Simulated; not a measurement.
# Timings for Al4Te6: PBE, PBE0 and more

Al4Te6 has 10 atoms, and is taken here with a charge of −1 and with spin multiplicity 2. A run at the PBE0-D4/def2-SVP level (228 basis functions) needed 59 s, on 4 threads of an Arm Neoverse V1. Every run below took under five minutes.

Neighbour distances: Te–Te 3.31 Å, Al–Te 2.47 to 2.77 Å, Al–Al 2.90 to 2.97 Å. Single points, run with an electronic-structure code. Settings: def2-SVP (228 functions); unrestricted; no search from other starts; core potential. Each run used 4 threads of an Arm Neoverse V1.
- PBE-D4 (started from an earlier run): 49 s; energy −2577.51327 hartree
- PBE0-D4: 59 s; energy −2577.71102 hartree
- r²SCAN0-D4 (started from an earlier run): 88 s; energy −2578.42048 hartree

No ratio to PBE-D4 is drawn for PBE0-D4 or r²SCAN0-D4, because of different settings or a start from an earlier run.

The PBE0-D4 run was launched with `dft run in.yaml --threads 4 --pin off --events-out ev --progress --plain --max-ram 6963MiB`.

Each time is the wall time of a single run on a host shared with other jobs, which makes it rough. The times of the program are those of a development build of December 2026. Results belong to these settings; their convergence is not shown here.
